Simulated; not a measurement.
# Timings for O3: PBE, HSE06 and more

The system is O3 in a periodic box. A run at the HSE06-D3(BJ) level (3 atoms, 1×1×1 k mesh) took 4.2 s, on one NVIDIA H100 GPU and 2 threads of an AMD EPYC 7R13 (Zen 3). Every run below took under ten seconds.

Cell: 3 atoms, edges of 12.491, 12.991 and 13.491 Å, angles of 90°. Single points, run with an electronic-structure code. Settings: a 1×1×1 k mesh; no spin polarisation. Hardware for each run: one NVIDIA H100 GPU and 2 threads of an AMD EPYC 7R13 (Zen 3).

| Method | Basis | Gap (eV) | Largest force (eV/Å) | Wall time | Notes |
| --- | --- | --- | --- | --- | --- |
| PBE | PAW, 420 eV | 1.76 | 0.005 | 1.9 s | also forces |
| PBEsol | PAW, 420 eV | 1.74 | 0.584 | 2.3 s | also forces |
| r²SCAN | PAW, 500 eV | 2.10 | 0.839 | 4.0 s | also forces |
| HSE06-D3(BJ) | PAW, 420 eV | 3.81 | – | 4.2 s |  |

No ratio to PBE is drawn for r²SCAN or HSE06-D3(BJ), since the runs differ in settings. From PBE to HSE06-D3(BJ) the gap goes from 1.76 to 3.81 eV.

Times are wall-clock times, each measured once on a shared host, where other jobs can slow it. Other jobs may have used the GPU too. The program was a development build of December 2026, and later builds may differ in speed. Gaps lie between the cell's highest filled and lowest empty level on the k mesh. Results belong to these settings; their convergence is not shown here.
